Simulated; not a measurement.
# The cost of calculations on Sn3GeSe4

The system is a crystal of composition Sn3GeSe4. A run at the r²SCAN level (8 atoms, 6×6×10 k mesh) took 10 min, on 1 thread of an Arm Neoverse V2.

Cell: 8 atoms, space group Cmmm, edges of 7.310, 7.310 and 4.217 Å, angles of 90°, 90° and 109.4°, 26.56 Å³ per atom. Single points with forces, stress, bands on a path, DOS, Bader charges, populations and fields on a grid, computed with an electronic-structure code. Settings: a 6×6×10 k mesh; no spin polarisation. Hardware for each run: 1 thread of an Arm Neoverse V2.
- PBE (plane waves to 420 eV with PAW): 5.7 min; no gap, pressure 0.0 GPa, largest force 0.000 eV/Å
- r²SCAN (plane waves to 500 eV with PAW): 10 min; no gap, pressure −1.1 GPa, largest force 0.030 eV/Å

No cost ratio is given, since the runs differ in settings.

The r²SCAN run was launched with `dft run input.yaml --threads 1 --pin off --max-ram 2560MiB --backend cpu --events-out ev --progress --plain --runs-dir out`.

Each time is the wall time of a single run on a shared host, where other jobs can slow it. The program was a development build of December 2026, and later builds may differ in speed. Results belong to these settings; their convergence is not shown here.
